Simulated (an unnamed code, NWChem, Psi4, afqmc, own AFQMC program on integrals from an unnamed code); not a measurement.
# The cost of calculations on HSe

HSe (SMILES [SeH]) has 2 atoms, and is taken here as neutral and with spin multiplicity 2.

Neighbour distances: Se–H 1.47 Å. Single points, computed with the unnamed code.

| Method | Basis | Energy (hartree) | Correlation energy (hartree) | Wall time | Hardware | Notes |
| --- | --- | --- | --- | --- | --- | --- |
| PBE | cc-pVTZ (57 functions) | −2401.79377 | – | 3.9 s | 1 thread, Arm Neoverse V1 | unrestricted |
| SVWN5 | cc-pVTZ (57 functions) | −2398.72782 | – | 2.9 s | 1 thread, Arm Neoverse V1 | unrestricted |
| r²SCAN | cc-pVTZ (57 functions) | −2402.14539 | – | 9.9 s | 1 thread, Arm Neoverse V1 | unrestricted |
| HF | cc-pVTZ (57 functions) | −2400.45468 | – | 0.95 s | 1 thread, Arm Neoverse V1 | unrestricted |
| HSE06 | cc-pVTZ (57 functions) | −2401.87624 | – | 6.0 s | 1 thread, Arm Neoverse V1 | unrestricted |
| PBE0 | cc-pVTZ (57 functions) | −2401.87335 | – | 4.2 s | 1 thread, Arm Neoverse V1 | unrestricted |
| ωB97M-V | cc-pVTZ (57 functions) | −2402.02112 | – | 29 s | 1 thread, Arm Neoverse V1 | unrestricted |
| B2PLYP | cc-pVTZ (57 functions) | −2401.76463 | – | 4.5 s | 1 thread, Arm Neoverse V1 | 9 frozen orbitals; unrestricted |
| MP2 | cc-pVTZ (57 functions) | −2400.65177 | −0.19709 | 1.2 s | 1 thread, Arm Neoverse V1 | 9 frozen orbitals; unrestricted |
| RPA@PBE | cc-pVTZ (57 functions) | −2400.78009 | −0.34117 | 4.8 s | 1 thread, Arm Neoverse V1 | 9 frozen orbitals; unrestricted |
| FIC-NEVPT4(SD)(5,4) | cc-pVDZ (32 functions) | −2400.51122 | – | 0.84 s | 1 thread, Arm Neoverse V2 | restricted open-shell |
| CCSD(T) | cc-pVTZ (57 functions) | −2400.67712 | −0.22244 | 4.5 s | 1 thread, Arm Neoverse V1 | 9 frozen orbitals; unrestricted |
| CCSDT | STO-3G (19 functions) | −2374.12036 | −0.02109 | 0.32 s | 1 thread, Arm Neoverse V1 | 9 frozen orbitals; unrestricted |
| CCSDT(Q) | STO-3G (19 functions) | −2374.12036 | −0.02109 | 0.46 s | 1 thread, Arm Neoverse V1 | 9 frozen orbitals; unrestricted |
| CCSDTQ | STO-3G (19 functions) | −2374.12036 | −0.02109 | 4.8 s | 1 thread, Arm Neoverse V1 | 9 frozen orbitals; unrestricted |
| full CI | STO-3G (19 functions) | −2374.12036 | – | 0.14 s | 1 thread, Arm Neoverse V1 | 9 frozen orbitals; unrestricted |

No ratio to PBE/cc-pVTZ is drawn for the higher levels, because of different hardware or settings or searches for a lower state. MP2/cc-pVTZ gives 89 % of the correlation energy of CCSD(T)/cc-pVTZ.

Neighbour distances: Se–H 1.47 Å. Single point, computed with afqmc (an in-house AFQMC program). Settings: def2-TZVP (54 functions); unrestricted; 7 correlated electrons; integrals made beforehand. AFQMC/HF (phaseless, with the HF trial state; statistical error 0.45 millihartree) result: energy −2400.56613 hartree.

A busy host probably lengthened the run of AFQMC/HF.

Neighbour distances: Se–H 1.47 Å. Single points, run with Psi4 1.11. Settings: cc-pVTZ (57 functions); unrestricted. Each one ran with 1 thread of an Intel Xeon Platinum 8223CL (Skylake/Cascade Lake).

| Method | Energy (hartree) | Correlation energy (hartree) | Dipole (D) | Notes |
| --- | --- | --- | --- | --- |
| PBE | −2401.79377 | – | 0.57 | also forces |
| r²SCAN | −2402.14499 | – | 0.62 | also forces |
| HF | −2400.45468 | – | 0.66 |  |
| B3LYP | −2402.19830 | – | 0.56 | also forces |
| B2PLYP | −2401.76463 | – | – | 9 frozen orbitals; density fitting for correlation |
| MP2 | −2400.65177 | −0.19709 | – | 9 frozen orbitals |
| MP3 | −2400.66626 | −0.21158 | – | 9 frozen orbitals |
| CCSD(T) | −2400.67712 | −0.22244 | – | 9 frozen orbitals |

MP2 gives 89 % of the correlation energy of CCSD(T).

The geometry is the same as just above. Single points, computed with NWChem 7.3.0. Settings: cc-pVTZ (57 functions); unrestricted.

| Method | Energy (hartree) | Correlation energy (hartree) | Dipole (D) | Notes |
| --- | --- | --- | --- | --- |
| PBE | −2401.79377 | – | 0.57 | also forces |
| r²SCAN | −2402.14539 | – | 0.62 | also forces |
| HF | −2400.45468 | – | – | also forces |
| PBE0 | −2401.87335 | – | 0.61 | also forces |
| B2PLYP | −2401.76463 | – | – | 9 frozen orbitals |
| MP2 | −2400.65177 | −0.19709 | – | 9 frozen orbitals; also forces |
| MP3 | −2400.66626 | −0.21158 | – | 9 frozen orbitals |
| CCSD(T) | −2400.67712 | −0.22244 | – | 9 frozen orbitals |

MP2 gives 89 % of the correlation energy of CCSD(T).

The AFQMC/HF/def2-TZVP run was launched with `afqmc ham --method phaseless --trial hf --walkers 4000 --populations 20 --least-time 40 --time-step 0.005 --steps-per-block 20 --equilibration-blocks 112 --max-blocks 4000 --target-error 0.00048 --factor-cut 1e-05 --start spin_pure --seed 8137 --taylor-order 6`.

Each time is the wall time of a single run on a shared host, where other jobs can slow it. The times of the unnamed code are those of a development build of December 2026. Unless noted, its times include a search for a lower state from other starts. Results belong to these settings; their convergence is not shown here.
